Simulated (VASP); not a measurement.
# Li8Br3Cl5 at 2 levels of theory: results, times and hardware

The system is a crystal of composition Li8Br3Cl5. A run at the r²SCAN level (16 atoms, 3×3×3 k mesh) finished in 18 min in VASP, with 1 MPI rank on an Intel Xeon.

Cell: 16 atoms, space group I4/mmm, edges of 7.254 Å, angles of 60°, 16.87 Å³ per atom. Single points with forces and stress, computed with VASP 6.6.1. Settings: a 3×3×3 k mesh; no spin polarisation.

| Method | Basis | Gap (eV) | Pressure (GPa) | Largest force (eV/Å) | Wall time | Hardware | Notes |
| --- | --- | --- | --- | --- | --- | --- | --- |
| PBE | PAW (Br, Cl, Li_sv), 750 eV | 6.07 | 3.4 | 0.213 | 4.0 min | 1 MPI rank, AMD EPYC (Zen 5) | also fields on a grid |
| r²SCAN | PAW (Br, Cl, Li_sv), 830 eV | 6.85 | 2.6 | 0.200 | 18 min | 1 MPI rank, Intel Xeon |  |

No cost ratio is given, since the runs differ in hardware and settings. The time of r²SCAN includes a first step with PBE, which took 3.2 min.

Each step of the r²SCAN run was launched with `mpirun -np 1 vasp_std > vasp.out`.

Times are wall-clock times, each measured once on a host shared with other jobs, which makes it rough. Gaps are read on the k mesh, which can miss the band edges. The results hold for the settings shown, and need not be converged.
